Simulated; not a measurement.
Timings for CH4ClFOSeTi: PBE, CCSD(T) and more

CH4ClFOSeTi (SMILES C[O][Ti]([F])([Cl])[SeH]) has 10 atoms, and is taken here as neutral and with spin multiplicity 1. A run at the CCSD(T)/def2-TZVPP level (303 basis functions) needed 17 s, on one NVIDIA H100 GPU and 2 threads of an AMD EPYC 7R13 (Zen 3). Every run below took under a minute.

Neighbour distances include: Ti–Se 2.42 Å, Ti–Cl 2.20 Å, Ti–F 1.75 Å, Ti–O 1.73 Å. Single points, run with an electronic-structure code. Hardware for each run: one NVIDIA H100 GPU and 2 threads of an AMD EPYC 7R13 (Zen 3).

Method     Basis                       Energy (hartree)  Correlation energy (hartree)  HOMO–LUMO gap (eV)  Dipole (D)  Wall time  Notes
PBE-D4     def2-TZVPP (303 functions)  −3926.18227       –                             2.85                3.10        3.5 s      also forces
r²SCAN-D4  def2-TZVPP (303 functions)  −3926.99875       –                             3.15                3.09        4.1 s      also forces
B3LYP-D4   def2-TZVPP (303 functions)  −3927.24024       –                             4.34                3.08        4.4 s      also forces
PBE0-D4    def2-TZVPP (303 functions)  −3926.29428       –                             4.80                –           3.1 s
ωB97X-V    def2-TZVPP (303 functions)  −3926.65567       –                             9.10                –           6.0 s
B2PLYP     def2-TZVPP (303 functions)  −3926.34862       –                             –                   –           6.0 s      22 frozen orbitals
MP2        def2-QZVPP (543 functions)  −3924.63772       −1.97887                      –                   –           7.5 s      22 frozen orbitals
CCSD(T)    def2-TZVPP (303 functions)  −3924.23810       −1.66430                      –                   –           17 s       22 frozen orbitals

No ratio to PBE-D4/def2-TZVPP is drawn for the higher levels, because of different settings or a GPU on a shared host.

The CCSD(T)/def2-TZVPP run was launched with:
    dft run in.yaml --threads 2 --pin off --events-out ev --progress --plain --max-ram 31744MiB --backend cuda --devices 0, --max-vram 18GiB

Each time is the wall time of a single run on a shared host, where other jobs can slow it. Other jobs may have used the GPU too. The program was a development build of December 2026, and later builds may differ in speed. Unless noted, its times include a search for a lower state from other starts. Results belong to these settings; their convergence is not shown here.
